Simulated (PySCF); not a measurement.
# How long does PBE0 take for C2H10AlBO?

C2H10AlBO (SMILES BC[O+](C)[AlH3-]) has 15 atoms, and is taken here as neutral and with spin multiplicity 1. An NMR calculation at the PBE0/pcSseg-1 level (142 basis functions) took 14 s in PySCF, on 1 thread of an Arm Neoverse V1. Every run below took under a minute.

Neighbour distances include: Al–O 1.86 Å, C–O 1.41 to 1.43 Å, B–C 1.56 Å, Al–H 1.57 to 1.58 Å. NMR calculations with field gradients, run with PySCF 2.14.0 (with in-house routines). Settings: density fitting.
- KT3 (def2-SVP, 124 functions; also a triplet excitation): 18 s on 1 thread of an Arm Neoverse V1; mean C shielding 125.6 ppm, mean H shielding 26.88 ppm, HOMO–LUMO gap 3.13 eV
- BHandHLYP (6-311+G(2d,p), 203 functions): 29 s on 1 thread of an Intel Xeon Platinum 8375C (Ice Lake); mean C shielding 118.8 ppm, mean H shielding 27.25 ppm, HOMO–LUMO gap 7.47 eV
- PBE0 (pcSseg-1, 142 functions): 14 s on 1 thread of an Arm Neoverse V1; mean C shielding 113.6 ppm, mean H shielding 26.65 ppm, HOMO–LUMO gap 5.24 eV

No ratio to KT3/def2-SVP is drawn for BHandHLYP/6-311+G(2d,p) or PBE0/pcSseg-1, since the runs differ in hardware or settings.

Each time is the wall time of a single run on a shared host, where other jobs can slow it. The results hold for the settings shown, and need not be converged.
